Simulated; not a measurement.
# How long does PBE0 take for In5As4?

In5As4 has 9 atoms, and is taken here as neutral and with spin multiplicity 2. A run at the PBE0-D4/def2-SVP level (258 basis functions) took 77 s, on 4 threads of an Arm Neoverse V1, building on an earlier run.

Neighbour distances: In–In 3.28 to 3.48 Å, In–As 2.71 to 3.24 Å, As–As 2.43 to 2.61 Å. Single points, computed with an electronic-structure code. Settings: def2-SVP (258 functions); unrestricted; no search from other starts; core potential; started from an earlier run. Each one ran with 4 threads of an Arm Neoverse V1.

| Method | Energy (hartree) | Dipole (D) | Wall time | Notes |
| --- | --- | --- | --- | --- |
| PBE-D4 | −9892.13342 | – | 23 s |  |
| r²SCAN-D4 | −9893.74606 | 1.61 | 56 s | also forces |
| PBE0-D4 | −9892.34745 | – | 77 s |  |

No ratio to PBE-D4 is drawn for r²SCAN-D4 or PBE0-D4, because of different settings or a start from an earlier run.

The PBE0-D4 run was launched with `dft run in.yaml --threads 4 --pin off --events-out ev --progress --plain --max-ram 6963MiB`.

Times are wall-clock times, each measured once on a host shared with other jobs, which makes it rough. The times of the program are those of a development build of December 2026. Results belong to these settings; their convergence is not shown here.
